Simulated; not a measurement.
# C2H3Si: results and run times by method

C2H3Si has 6 atoms, and is taken here as neutral and with spin multiplicity 2. A run at the CCSD(T)/def2-TZVPP level (146 basis functions) needed 47 s, on 2 threads of an Arm Neoverse V1.

Neighbour distances: Si–C 1.84 Å, C–C 1.35 Å, C–H 1.09 Å. Single points, computed with an electronic-structure code. Settings: def2-TZVPP (146 functions); unrestricted. Hardware for each run: 2 threads of an Arm Neoverse V1.

| Method | Energy (hartree) | Correlation energy (hartree) | Wall time | Notes |
| --- | --- | --- | --- | --- |
| PBE-D4 | −367.18085 | – | 3.8 s |  |
| r²SCAN-D4 | −367.35289 | – | 9.0 s |  |
| B3LYP-D4 | −367.46383 | – | 4.5 s |  |
| PBE0-D4 | −367.21324 | – | 8.0 s |  |
| ωB97M-V | −367.37212 | – | 25 s |  |
| CCSD(T) | −366.80715 | −0.45188 | 47 s | 7 frozen orbitals |

No ratio to PBE-D4 is drawn for the higher levels, because of different settings or searches for a lower state. ⟨S²⟩ of the unrestricted determinant reaches 0.91, against 0.75 for a pure spin state.

The CCSD(T) run was launched with `dft run in.yaml --threads 2 --pin off --events-out ev --progress --plain --max-ram 4352MiB`.

Each time is the wall time of a single run on a host shared with other jobs, which makes it rough. The program was a development build of December 2026, and later builds may differ in speed. Unless noted, its times include a search for a lower state from other starts. The results hold for the settings shown, and need not be converged.
